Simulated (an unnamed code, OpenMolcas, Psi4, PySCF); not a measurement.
# Ge2SiH8 at 10 levels of theory: results, times and hardware

Ge2SiH8 (SMILES [GeH3][SiH2][GeH3]) has 11 atoms, and is taken here as neutral and with spin multiplicity 3, which need not be its ground state. A run at the CCSD(T)/cc-pVDZ level (112 basis functions) needed 6.6 min in the unnamed code, on 1 thread of an Arm Neoverse V1.

Neighbour distances: Ge–Si 2.38 Å, Ge–H 1.54 Å, Si–H 1.49 Å. Single points, computed with the unnamed code. Settings: cc-pVDZ (112 functions); unrestricted. Hardware for each run: 1 thread of an Arm Neoverse V1.

| Method | Energy (hartree) | Correlation energy (hartree) | Wall time | Notes |
| --- | --- | --- | --- | --- |
| PBE | −4447.21344 | – | 62 s |  |
| revPBE | −4447.63375 | – | 64 s |  |
| r²SCAN | −4447.95806 | – | 2.4 min |  |
| HF | −4444.01027 | – | 39 s |  |
| B3LYP | −4448.12758 | – | 72 s |  |
| PBE0 | −4447.35830 | – | 62 s |  |
| MP2 | −4444.35665 | −0.34638 | 50 s | 23 frozen orbitals |
| CCSD(T) | −4444.43995 | −0.42968 | 6.6 min | 23 frozen orbitals |

No ratio to PBE is drawn for the higher levels, because of different settings or searches for a lower state. MP2 gives 81 % of the correlation energy of CCSD(T).

The geometry is the same as above. Single points, computed with Psi4 1.11. Settings: cc-pVDZ (112 functions); unrestricted. Hardware for each run: 1 thread of an Intel Xeon Platinum 8259CL (Cascade Lake).

| Method | Energy (hartree) | Correlation energy (hartree) | Notes |
| --- | --- | --- | --- |
| DSD-PBEP86 | −4445.92079 | – | 23 frozen orbitals; density fitting for correlation |
| MP3 | −4444.41136 | −0.40109 | 23 frozen orbitals |

The geometry is the same as above. Single points, computed with OpenMolcas 26.06. Settings: cc-pVDZ (112 functions); unrestricted. Hardware for each run: 1 thread of an AMD EPYC 7R43 (Zen 3).

| Method | Energy (hartree) | Dipole (D) |
| --- | --- | --- |
| PBE | −4447.21343 | 0.00 |
| r²SCAN | −4447.95787 | 0.02 |
| HF | −4444.01027 | 0.03 |
| B3LYP | −4448.12757 | 0.05 |

The geometry is the same as above. Single points, computed with PySCF 2.14.0. Settings: cc-pVDZ (112 functions); unrestricted. Each one ran with 1 thread of an Arm Neoverse V1.

| Method | Energy (hartree) | Dipole (D) |
| --- | --- | --- |
| PBE | −4447.21344 | 0.00 |
| r²SCAN | −4447.95805 | 0.02 |
| PBE0 | −4447.35830 | 0.03 |

The CCSD(T) run was launched with `dft run run.yaml --threads 1 --pin off --max-ram 3480MiB --events-out events.jsonl --progress --plain --runs-dir runs`.

Each time is the wall time of a single run on a shared host, where other jobs can slow it. The times of the unnamed code are those of a development build of December 2026. Unless noted, its times include a search for a lower state from other starts. The results hold for the settings shown, and need not be converged.
